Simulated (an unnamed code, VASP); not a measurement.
# What PBE and HSE06 cost for BaB2

The system is a crystal of composition BaB2. A run at the HSE06 level (3 atoms, 8×8×4 k mesh) finished in 15 min in VASP, with 4 MPI ranks on an Intel Xeon Platinum 8488C (Sapphire Rapids).

Cell: 3 atoms, space group P6/mmm, edges of 3.256, 3.256 and 4.979 Å, angles of 90°, 90° and 120°, 15.23 Å³ per atom. Single points with forces and stress, run with VASP 6.6.1. Settings: no spin polarisation.
- PBE (plane waves to 500 eV with PAW (B, Ba_sv); 12×12×8 mesh; also fields on a grid): 30 s with 1 MPI rank on an AMD EPYC (Zen 5); no gap, pressure 2.3 GPa
- r²SCAN (plane waves to 520 eV with PAW (B, Ba_sv); 12×12×8 mesh): 2.2 min with 1 MPI rank on an Intel Xeon Platinum 8488C (Sapphire Rapids); no gap, pressure 2.9 GPa
- HSE06 (plane waves to 520 eV with PAW (B, Ba_sv); 8×8×4 mesh): 15 min with 4 MPI ranks on an Intel Xeon Platinum 8488C (Sapphire Rapids); no gap, pressure 1.1 GPa

No ratio to PBE is drawn for r²SCAN or HSE06, since the runs differ in hardware and settings. The times of r²SCAN and HSE06 include a first step with PBE, which took 34 s and 3.8 s.

Starting cell: 3 atoms, space group P6/mmm, edges of 3.232, 3.232 and 5.064 Å, angles of 90°, 90° and 120°, 15.27 Å³ per atom. Relaxation of cell and atoms, computed with the unnamed code. Settings: plane waves to 500 eV with PAW; an 18×18×8 k mesh; no spin polarisation; r²SCAN. Result: relaxed volume 15.35 Å³/atom, no gap.

Each step of the HSE06 run was launched with `mpirun -np 4 vasp_std > vasp.out`.

Times are wall-clock times, each measured once on a host shared with other jobs, which makes it rough. Results belong to these settings; their convergence is not shown here.
